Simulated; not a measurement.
# Timings for HfAu9: PBE and r²SCAN

The system is a crystal of composition HfAu9. A relaxation of cell and atoms at the r²SCAN level (10 atoms, 10×10×4 k mesh) needed 7.8 min, on 4 threads of an Arm Neoverse V1. Every run below took under ten minutes.

Starting cell: 10 atoms, space group C2/m, edges of 5.108, 5.108 and 9.387 Å, angles of 91.5°, 91.5° and 48°, 18.18 Å³ per atom. Relaxations of cell and atoms, computed with an electronic-structure code. Settings: a 10×10×4 k mesh; no spin polarisation.
- PBE (plane waves to 420 eV with PAW): 3.4 min on 4 threads of an Intel Xeon at 2.7 GHz; relaxed volume 18.17 Å³/atom, no gap
- r²SCAN (plane waves to 500 eV with PAW): 7.8 min on 4 threads of an Arm Neoverse V1; relaxed volume 17.76 Å³/atom, no gap

No cost ratio is given, since the runs differ in hardware and settings.

The r²SCAN run was launched with `dft run input.yaml --threads 4 --pin off --max-ram 8192MiB --backend cpu --events-out ev --progress --plain --runs-dir out`.

Each time is the wall time of a single run on a host shared with other jobs, which makes it rough. The program was a development build of December 2026, and later builds may differ in speed. Results belong to these settings; their convergence is not shown here.
